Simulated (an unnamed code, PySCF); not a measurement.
# C3H2ClNS: results and run times by method

C3H2ClNS (SMILES Clc1cnsc1) has 8 atoms, and is taken here as neutral and with spin multiplicity 1. A run at the MP2/def2-TZVPP level (236 basis functions) took 7.8 s in the unnamed code, on 2 threads of an Intel Xeon at 2.7 GHz.

Neighbour distances include: C–Cl 1.71 Å, N–S 1.63 Å, C–S 1.71 Å, C–N 1.30 Å. NMR calculations, run with PySCF 2.14.0 (with in-house routines). Settings: density fitting. Each run used 1 thread of an Arm Neoverse V1.

| Method | Basis | Mean C shielding (ppm) | Mean H shielding (ppm) | HOMO–LUMO gap (eV) | Notes |
| --- | --- | --- | --- | --- | --- |
| OLYP | pcSseg-2 (258 functions) | 37.0 | 23.42 | 4.27 |  |
| PBE0 | pcSseg-1 (126 functions) | 37.7 | 23.41 | 6.27 | also field gradients |

Another geometry was used too. Neighbour distances include: C–Cl 1.72 Å, N–S 1.67 Å, C–S 1.71 Å, C–N 1.32 Å. Single points, computed with the unnamed code. Each one ran with 2 threads of an Intel Xeon at 2.7 GHz.

| Method | Basis | Energy (hartree) | Correlation energy (hartree) | Wall time | Notes |
| --- | --- | --- | --- | --- | --- |
| MP2 | def2-TZVPP (236 functions) | −1027.33483 | −1.03429 | 7.8 s | 14 frozen orbitals |
| CCSD(T) | def2-SVP (102 functions) | −1026.68753 | −0.88677 | 8.1 s | 14 frozen orbitals |

No cost ratio is given, since the runs differ in settings.

Neighbour distances include: C–Cl 1.71 Å, N–S 1.63 Å, C–S 1.71 Å, C–N 1.30 Å. Single point, run with the unnamed code. Settings: def2-SVP (102 functions); no search from other starts. r²SCAN-D4 took 1.9 s on 2 threads of an Intel Xeon at 2.7 GHz. Result: energy −1028.09562 hartree.

The MP2/def2-TZVPP run was launched with `dft run input.yaml --threads 2 --pin off --max-ram 4350MiB --events-out events.jsonl --progress --plain --runs-dir runs`.

Times are wall-clock times, each measured once on a shared host, where other jobs can slow it. The unnamed code was a development build of December 2026, and later builds may differ in speed. Unless noted, its times include a search for a lower state from other starts. The results hold for the settings shown, and need not be converged.
